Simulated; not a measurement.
# CH3BClLiSi: results and run times by method

CH3BClLiSi has 8 atoms, and is taken here as neutral and with spin multiplicity 1. A run at the CCSD(T)/def2-SVP level (88 basis functions) took 14 s, on 1 thread of an AMD EPYC (Zen 3). Every run below took under a minute.

Neighbour distances include: Si–Cl 2.12 Å, Si–C 1.77 Å, Li–Si 2.43 Å, B–C 1.49 Å. Single points, run with an electronic-structure code. Each run used 1 thread of an AMD EPYC (Zen 3).
- PBE0 (def2-TZVPD, 207 functions; also forces): 33 s; energy −821.67096 hartree, HOMO–LUMO gap 4.94 eV, dipole 6.32 D
- MP2 (def2-TZVPP, 207 functions; 12 frozen orbitals): 16 s; energy −820.86018 hartree, correlation energy −0.60810 hartree
- CCSD(T) (def2-SVP, 88 functions; 12 frozen orbitals): 14 s; energy −820.42378 hartree, correlation energy −0.51050 hartree

No ratio to PBE0/def2-TZVPD is drawn for MP2/def2-TZVPP or CCSD(T)/def2-SVP, since the runs differ in settings.

Another geometry was used too. Neighbour distances include: Si–Cl 2.08 Å, Si–C 1.81 Å, Li–Si 2.46 Å, B–C 1.47 Å. Single point, computed with an electronic-structure code. Settings: def2-SVP (88 functions); no search from other starts. r²SCAN-D4 took 6.9 s on 1 thread of an AMD EPYC (Zen 3). Result: energy −821.60596 hartree.

The CCSD(T)/def2-SVP run was launched with `dft run input.yaml --threads 1 --pin off --max-ram 2610MiB --events-out events.jsonl --progress --plain --runs-dir runs`.

Each time is the wall time of a single run on a host shared with other jobs, which makes it rough. The program was a development build of December 2026, and later builds may differ in speed. Unless noted, its times include a search for a lower state from other starts. The results hold for the settings shown, and need not be converged.
